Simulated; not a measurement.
Zn8Ga16O31 at 2 levels of theory: results, times and hardware

The system is a supercell of composition Zn8Ga16O31 with a charge of −1 per cell. A run at the HSE06 level (55 atoms, 1×1×1 shifted k mesh) finished in 24 s, on one NVIDIA GB200 GPU and 8 threads of an Arm Neoverse V2. Every run below took under a minute.

Cell: 55 atoms, edges of 8.340 Å, angles of 90°, 10.55 Å³ per atom. Single point with forces, populations and analysis of states, computed with an electronic-structure code. Settings: plane waves to 420 eV with PAW; a 1×1×1 shifted k mesh; spin-polarised; symmetry off. HSE06 took 24 s on one NVIDIA GB200 GPU and 8 threads of an Arm Neoverse V2. Result: gap 0.44 eV, largest force 0.278 eV/Å, net moment 1.00 μB.

At one k point in this cell, the results of HSE06 may be off.

Starting cell: 55 atoms, edges of 8.340 Å, angles of 90°, 10.55 Å³ per atom. Its atoms' positions may differ from those above. Relaxation of the atoms, run with an electronic-structure code. Further output: populations. Settings: plane waves to 420 eV with PAW; a 1×1×1 shifted k mesh; spin-polarised; symmetry off. PBEsol took 5.2 s on one NVIDIA GB200 GPU and 8 threads of an Arm Neoverse V2. Result: gap 0.06 eV, net moment 0.91 μB.

The HSE06 run was launched with:
    dft run in.yaml --threads 8 --pin off --max-ram 118750MiB --runs-dir r --events-out ev --progress --plain --backend cuda --devices 0, --max-vram 170GiB

Times are wall-clock times, each measured once on a host shared with other jobs, which makes it rough. Other jobs may have used the GPU too. The times of the program are those of a development build of December 2026. With spin, its times can include a search for a lower state. Gaps lie between the cell's highest filled and lowest empty level on the k mesh. The 1×1×1 mesh is coarse, and a denser one would cost more. Results belong to these settings; their convergence is not shown here.
